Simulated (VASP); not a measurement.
# The cost of calculations on Ta3N

The system is a crystal of composition Ta3N. A relaxation of cell and atoms at the r²SCAN level (4 atoms, 4×4×4 k mesh) needed 92 s in VASP, with 1 MPI rank on an AMD EPYC 9R45 (Zen 5).

Starting cell: 4 atoms, space group Pm-3m, edges of 3.899 Å, angles of 90°, 14.82 Å³ per atom. Relaxations of cell and atoms, run with VASP 6.6.1. Settings: plane waves to 600 eV with PAW (N, Ta_pv); a 4×4×4 k mesh; no spin polarisation.
- PBE: 72 s with 1 MPI rank on an Intel Xeon Platinum 8375C (Ice Lake); relaxed volume 15.68 Å³/atom, no gap
- r²SCAN: 92 s with 1 MPI rank on an AMD EPYC 9R45 (Zen 5); relaxed volume 15.32 Å³/atom, no gap

No ratio is drawn from the two times, since the runs differ in hardware. The cell relaxes to 15.32 Å³ per atom with r²SCAN, against 15.68 with PBE. The time of r²SCAN includes a first step with PBE, which took 7.8 s.

Each step of the r²SCAN run was launched with `mpirun -np 1 vasp_std > vasp.out`.

Each time is the wall time of a single run on a shared host, where other jobs can slow it. Results belong to these settings; their convergence is not shown here.
